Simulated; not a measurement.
# Timings for HfSi48C47: PBEsol and HSE06

The system is a supercell of composition HfSi48C47. A run at the HSE06 level (96 atoms, 1×1×1 shifted k mesh) took 6.7 min, on 7 threads of an Arm Neoverse V2.

Starting cell: 96 atoms, edges of 9.234, 10.663 and 10.076 Å, angles of 90°, 10.33 Å³ per atom. Relaxation of the atoms, computed with an electronic-structure code. Further output: populations. Settings: plane waves to 420 eV with PAW; a 1×1×1 shifted k mesh; no spin polarisation; symmetry off. PBEsol took 3.1 min on 7 threads of an Arm Neoverse V2. Result: gap 0.34 eV.

Cell: 96 atoms, edges of 9.234, 10.663 and 10.076 Å, angles of 90°, 10.33 Å³ per atom. Its atoms' positions may differ from those above. Single point with forces, populations and analysis of states, run with an electronic-structure code. Settings: plane waves to 420 eV with PAW; a 1×1×1 shifted k mesh; no spin polarisation; symmetry off. HSE06 took 6.7 min on 7 threads of an Arm Neoverse V2. Result: largest force 0.592 eV/Å.

At one k point in this cell, the results of HSE06 may be off. The forces show that the atoms are well away from equilibrium.

The HSE06 run was launched with `dft run in.yaml --threads 7 --pin off --max-ram 26600MiB --runs-dir r --events-out ev --progress --plain`.

Each time is the wall time of a single run on a host shared with other jobs, which makes it rough. The times of the program are those of a development build of December 2026. Gaps lie between the cell's highest filled and lowest empty level on the k mesh. The results hold for the settings shown, and need not be converged.
